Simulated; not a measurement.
The cost of calculations on C5H6AlN

C5H6AlN has 13 atoms, and is taken here as neutral and with spin multiplicity 1. A run at the CCSD(T)/def2-SVP level (132 basis functions) needed 8.1 s, on 2 threads of an AMD EPYC 9R45 (Zen 5). Every run below took under ten seconds.

Neighbour distances include: Al–C 1.95 to 1.97 Å, C–N 1.16 Å, C–C 1.30 to 1.43 Å, Al–H 1.58 Å. Single points, run with an electronic-structure code. Each one ran with 2 threads of an AMD EPYC 9R45 (Zen 5).

Method   Basis                       Energy (hartree)  Correlation energy (hartree)  Wall time  Notes
MP2      def2-TZVPP (312 functions)  −490.29028        −1.04966                      5.1 s      11 frozen orbitals
CCSD(T)  def2-SVP (132 functions)    −489.82970        −0.95314                      8.1 s      11 frozen orbitals

No ratio is drawn from the two times, since the runs differ in settings.

The CCSD(T)/def2-SVP run was launched with:
    dft run input.yaml --threads 2 --pin off --max-ram 5220MiB --events-out events.jsonl --progress --plain --runs-dir runs

Each time is the wall time of a single run on a shared host, where other jobs can slow it. The times of the program are those of a development build of December 2026. Unless noted, its times include a search for a lower state from other starts. Results belong to these settings; their convergence is not shown here.
